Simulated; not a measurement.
# Timings for CH4FInSi: MP2 and CCSD(T)

CH4FInSi (SMILES C[SiH](F)[In]) has 8 atoms, and is taken here as neutral and with spin multiplicity 1. A run at the CCSD(T)/def2-SVP level (92 basis functions) took 13 s, on 1 thread of an Intel Xeon Platinum 8259CL (Cascade Lake). Every run below took under a minute.

Neighbour distances include: In–Si 2.85 Å, Si–F 1.68 Å, Si–C 1.91 Å, Si–H 1.52 Å. Single points, run with an electronic-structure code. Settings: core potential. Each one ran with 1 thread of an Intel Xeon Platinum 8259CL (Cascade Lake).
- MP2 (def2-TZVPP, 210 functions; 11 frozen orbitals): 12 s; energy −618.73419 hartree, correlation energy −0.81399 hartree
- CCSD(T) (def2-SVP, 92 functions; 11 frozen orbitals): 13 s; energy −618.18513 hartree, correlation energy −0.54781 hartree

No cost ratio is given, since the runs differ in settings.

The CCSD(T)/def2-SVP run was launched with `dft run input.yaml --threads 1 --pin off --max-ram 2610MiB --events-out events.jsonl --progress --plain --runs-dir runs`.

Times are wall-clock times, each measured once on a shared host, where other jobs can slow it. The program was a development build of December 2026, and later builds may differ in speed. Unless noted, its times include a search for a lower state from other starts. Results belong to these settings; their convergence is not shown here.
